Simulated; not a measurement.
C2H10BNSi: results and run times by method

C2H10BNSi has 15 atoms, and is taken here as neutral and with spin multiplicity 1. A run at the CCSD(T)/def2-TZVPP level (306 basis functions) took 18 min, on 4 threads of an Arm Neoverse V1.

Neighbour distances include: Si–N 1.76 Å, C–N 1.51 Å, B–N 1.64 Å, C–C 1.50 Å. Single points, run with an electronic-structure code. Each one ran with 4 threads of an Arm Neoverse V1.

Method     Basis                       Energy (hartree)  Correlation energy (hartree)  HOMO–LUMO gap (eV)  Dipole (D)  Wall time  Notes
PBE-D4     def2-TZVPP (306 functions)  −451.01860        –                             5.21                2.95        3.8 s      also forces
r²SCAN-D4  def2-TZVPP (306 functions)  −451.26782        –                             5.88                2.96        7.5 s      also forces
PBE0-D4    def2-TZVPP (306 functions)  −451.07805        –                             7.32                –           4.5 s
ωB97M-V    def2-TZVPP (306 functions)  −451.27957        –                             11.23               2.98        18 s       also forces
ωB97X-V    def2-TZVPP (306 functions)  −451.30687        –                             11.68               –           12 s
B2PLYP     def2-TZVPP (306 functions)  −451.12014        –                             –                   –           8.5 s      9 frozen orbitals
MP2        def2-QZVPP (598 functions)  −450.57013        −0.85970                      –                   –           56 s       9 frozen orbitals
CCSD(T)    def2-TZVPP (306 functions)  −450.59309        −0.89972                      –                   –           18 min     9 frozen orbitals

With matching settings and hardware, r²SCAN-D4/def2-TZVPP took about 2.0 times as long as PBE-D4/def2-TZVPP, and ωB97M-V/def2-TZVPP about 4.7 times. No ratio to PBE-D4/def2-TZVPP is drawn for the other higher levels, since the runs differ in settings.

The CCSD(T)/def2-TZVPP run was launched with:
    dft run in.yaml --threads 4 --pin off --events-out ev --progress --plain --max-ram 10444MiB

Times are wall-clock times, each measured once on a shared host, where other jobs can slow it. The program was a development build of December 2026, and later builds may differ in speed. Unless noted, its times include a search for a lower state from other starts. Results belong to these settings; their convergence is not shown here.
